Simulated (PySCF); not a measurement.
Timings for C7H11FO: mPW1PW91 and B3LYP

C7H11FO (SMILES FCC12CCC(CC1)O2) has 20 atoms, and is taken here as neutral and with spin multiplicity 1. A run at the B3LYP/def2-SVP level (181 basis functions) needed 14 s in PySCF, on 1 thread of an Intel Xeon Platinum 8581C (Emerald Rapids).

Neighbour distances: C–F 1.37 Å, C–O 1.42 Å, C–C 1.52 to 1.54 Å, C–H 1.09 Å. NMR calculation with field gradients, computed with PySCF 2.14.0 (with in-house routines). Settings: pcSseg-1 (208 functions); density fitting; continuum solvent, benzene. mPW1PW91 took 40 s on 1 thread of an Intel Xeon Platinum 8581C (Emerald Rapids). Result: mean C shielding 128.9 ppm, mean H shielding 29.20 ppm, HOMO–LUMO gap 9.12 eV.

The geometry is the same as above. Single point, computed with PySCF 2.14.0 (with in-house routines). Settings: def2-SVP (181 functions); density fitting; continuum solvent, benzene. B3LYP took 14 s on 1 thread of an Intel Xeon Platinum 8581C (Emerald Rapids). Result: energy −448.08559 hartree, HOMO–LUMO gap 8.65 eV, dipole 1.67 D.

Each time is the wall time of a single run on a shared host, where other jobs can slow it. Results belong to these settings; their convergence is not shown here.
